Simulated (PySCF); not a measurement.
# C6H7NO2 at 2 levels of theory: results, times and hardware

C6H7NO2 (SMILES COc1cc[n+]([O-])cc1) has 16 atoms, and is taken here as neutral and with spin multiplicity 1. A TDDFT calculation at the PBE0/def2-SVPD level (242 basis functions) finished in 40 s in PySCF, on 1 thread of an Arm Neoverse V2. Every run below took under a minute.

Neighbour distances include: N–O 1.26 Å, C–O 1.35 to 1.41 Å, C–N 1.35 to 1.36 Å, C–C 1.37 to 1.40 Å. TDDFT calculation with polarisability, run with PySCF 2.14.0 (with in-house routines). Settings: def2-SVPD (242 functions); density fitting. PBE0 (6 singlets and 2 triplets) took 40 s on 1 thread of an Arm Neoverse V2. Result: lowest singlet excitation 3.97 eV, HOMO–LUMO gap 4.96 eV.

Neighbour distances include: N–O 1.26 Å, C–O 1.35 to 1.41 Å, C–N 1.35 to 1.36 Å, C–C 1.37 to 1.40 Å. NMR calculation, run with PySCF 2.14.0 (with in-house routines). Settings: pcSseg-1 (188 functions); density fitting; continuum solvent, methanol. BHandHLYP took 30 s on 1 thread of an AMD EPYC 7B13 (Zen 3). Result: mean C shielding 58.9 ppm, mean H shielding 25.59 ppm, HOMO–LUMO gap 7.16 eV.

Each time is the wall time of a single run on a shared host, where other jobs can slow it. The results hold for the settings shown, and need not be converged.
